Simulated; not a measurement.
# Timings for Cu6O: PBE, B2PLYP and more

Cu6O has 7 atoms, and is taken here with a charge of −1 and with spin multiplicity 2. A run at the B2PLYP/def2-SVP level (200 basis functions) finished in 37 s, on 4 threads of an Arm Neoverse V2, building on an earlier run. Every run below took under a minute.

Neighbour distances: Cu–Cu 2.29 to 2.51 Å, Cu–O 1.86 to 1.94 Å. Single points, computed with an electronic-structure code. Settings: def2-SVP (200 functions); unrestricted; no search from other starts. Hardware for each run: 4 threads of an Arm Neoverse V2.

| Method | Energy (hartree) | Wall time | Notes |
| --- | --- | --- | --- |
| PBE-D4 | −9915.51891 | 27 s | started from an earlier run |
| PBE0-D4 | −9915.48194 | 40 s |  |
| B2PLYP | −9914.93031 | 37 s | 55 frozen orbitals; started from an earlier run |

No ratio to PBE-D4 is drawn for PBE0-D4 or B2PLYP, because of different settings or a start from an earlier run. The highest filled level lies above zero in at least one run, where the extra charge is then held only by the finite basis.

The B2PLYP run was launched with `dft run in.yaml --threads 4 --pin off --events-out ev --progress --plain --max-ram 4787MiB`.

Each time is the wall time of a single run on a shared host, where other jobs can slow it. The program was a development build of December 2026, and later builds may differ in speed. The results hold for the settings shown, and need not be converged.
